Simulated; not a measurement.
# Timings for Zr2CrN3: PBE and r²SCAN

The system is a crystal of composition Zr2CrN3. A run at the r²SCAN level (6 atoms, 14×14×14 k mesh) took 4.3 min, on 1 thread of an AMD EPYC 7R43 (Zen 3).

Cell: 6 atoms, space group I4/mmm, edges of 7.040 Å, angles of 153.7°, 153.7° and 37.5°, 11.37 Å³ per atom. Single points with forces, stress and populations, run with an electronic-structure code. Settings: a 14×14×14 k mesh; spin-polarised. Hardware for each run: 1 thread of an AMD EPYC 7R43 (Zen 3).

| Method | Basis | Gap (eV) | Pressure (GPa) | Largest force (eV/Å) | Net moment (μB) | Wall time | Notes |
| --- | --- | --- | --- | --- | --- | --- | --- |
| PBE | PAW, 420 eV | none | 0.0 | 0.001 | 2.70 | 6.5 min | started from an earlier run; also bands on a path, DOS, Bader charges and fields on a grid |
| r²SCAN | PAW, 500 eV | none | −0.1 | 0.073 | 2.89 | 4.3 min |  |

No cost ratio is given, since the runs differ in settings.

The r²SCAN run was launched with `dft run input.yaml --threads 1 --pin off --max-ram 2560MiB --backend cpu --events-out ev --progress --plain --runs-dir out`.

Times are wall-clock times, each measured once on a shared host, where other jobs can slow it. The program was a development build of December 2026, and later builds may differ in speed. With spin, its times can include a search for a lower state. Some runs may not have reached the lowest state. Results belong to these settings; their convergence is not shown here.
